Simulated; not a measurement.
# What PBE and PBE0 cost for CHCl2NO2S

CHCl2NO2S (SMILES [N]S(=O)(=O)C(Cl)Cl) has 8 atoms, and is taken here as neutral and with spin multiplicity 3, which need not be its ground state. A geometry optimisation at the PBE0-D4/def2-TZVPP level (264 basis functions) took 2.5 min, on 4 threads of an Arm Neoverse V1. Every run below took under five minutes.

Neighbour distances at the start include: S–O 1.48 Å, N–S 1.70 Å, C–Cl 1.76 to 1.77 Å, C–S 1.89 Å. Geometry optimisation, computed with an electronic-structure code. Settings: def2-TZVPP (264 functions); unrestricted. PBE0-D4 took 2.5 min on 4 threads of an Arm Neoverse V1. Result: energy −1561.79448 hartree, dipole 2.74 D.

Neighbour distances at the start include: S–O 1.43 Å, N–S 1.54 Å, C–Cl 1.71 Å, C–S 2.00 Å. Geometry optimisation, run with an electronic-structure code. Settings: def2-SVP (115 functions); unrestricted. PBE-D4 took 37 s on 4 threads of an Intel Xeon Platinum 8175M (Skylake). Result: energy −1560.89995 hartree, dipole 2.72 D.

The PBE0-D4/def2-TZVPP run was launched with `dft run input.yaml --threads 4 --pin off --max-ram 10240MiB --backend cpu --events-out ev --progress --plain --runs-dir out`.

Each time is the wall time of a single run on a host shared with other jobs, which makes it rough. The times of the program are those of a development build of December 2026. Unless noted, its times include a search for a lower state from other starts. The results hold for the settings shown, and need not be converged.
